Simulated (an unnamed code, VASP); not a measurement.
# The cost of calculations on La2Re

The system is a crystal of composition La2Re. A relaxation of the atoms at the r²SCAN level (6 atoms, 7×7×7 k mesh) needed 4.3 min in the unnamed code, on 2 threads of an Intel Xeon Platinum 8259CL (Cascade Lake), building on an earlier run.

Starting cell: 6 atoms, space group I4/mmm, edges of 4.661, 4.661 and 8.859 Å, angles of 74.7°, 74.7° and 90°, 29.77 Å³ per atom. Relaxation of the atoms, run with the unnamed code. Further output: DOS, Bader charges, populations and fields on a grid. Settings: plane waves to 500 eV with PAW; a 7×7×7 k mesh; no spin polarisation; started from an earlier run. r²SCAN took 4.3 min on 2 threads of an Intel Xeon Platinum 8259CL (Cascade Lake). Result: no gap.

The cell is the same as at the start above. Single point with forces and stress, run with VASP 6.6.1. Settings: plane waves to 600 eV with PAW (La, Re); a 4×4×4 k mesh; no spin polarisation; PBE with 1 MPI rank on an AMD EPYC (Zen 5). Result: no gap, pressure −4.6 GPa, largest force 1.342 eV/Å.

The forces show that the atoms are well away from equilibrium.

The r²SCAN run was launched with `dft run input.yaml --threads 2 --pin off --max-ram 2560MiB --backend cpu --events-out ev --progress --plain --runs-dir out`.

Each time is the wall time of a single run on a shared host, where other jobs can slow it. The unnamed code was a development build of December 2026, and later builds may differ in speed. Results belong to these settings; their convergence is not shown here.
